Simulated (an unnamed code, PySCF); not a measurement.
# What r²SCAN cost for C4H9BGe

C4H9BGe (SMILES BC(C=C)=[CH][GeH3]) has 15 atoms, and is taken here as neutral and with spin multiplicity 1.

Neighbour distances include: Ge–C 1.95 Å, C–C 1.33 to 1.46 Å, B–C 1.55 Å, Ge–H 1.49 to 1.50 Å. Single points, run with the unnamed code. Each one ran with 2 threads of an Arm Neoverse V2.

| Method | Basis | Energy (hartree) | HOMO–LUMO gap (eV) | Wall time | Notes |
| --- | --- | --- | --- | --- | --- |
| r²SCAN-D4 | def2-SVP (147 functions) | −2259.09003 | 3.47 | 3.3 s | no search from other starts |
| HF | STO-3G (52 functions) | −2230.91218 | – | 0.30 s |  |

No cost ratio is given, since the runs differ in settings.

Neighbour distances include: Ge–C 1.95 Å, C–C 1.33 to 1.46 Å, B–C 1.55 Å, Ge–H 1.49 to 1.50 Å. NMR calculation with field gradients and a triplet excitation, computed with PySCF 2.14.0 (with in-house routines). Settings: pcSseg-1 (171 functions); density fitting; PBE0. Result: mean C shielding 34.2 ppm, mean H shielding 25.92 ppm, HOMO–LUMO gap 4.97 eV.

The r²SCAN-D4/def2-SVP run was launched with `dft run input.yaml --threads 2 --pin off --max-ram 5220MiB --events-out events.jsonl --progress --plain --runs-dir runs`.

Each time is the wall time of a single run on a host shared with other jobs, which makes it rough. The unnamed code was a development build of December 2026, and later builds may differ in speed. Unless noted, its times include a search for a lower state from other starts. The results hold for the settings shown, and need not be converged.
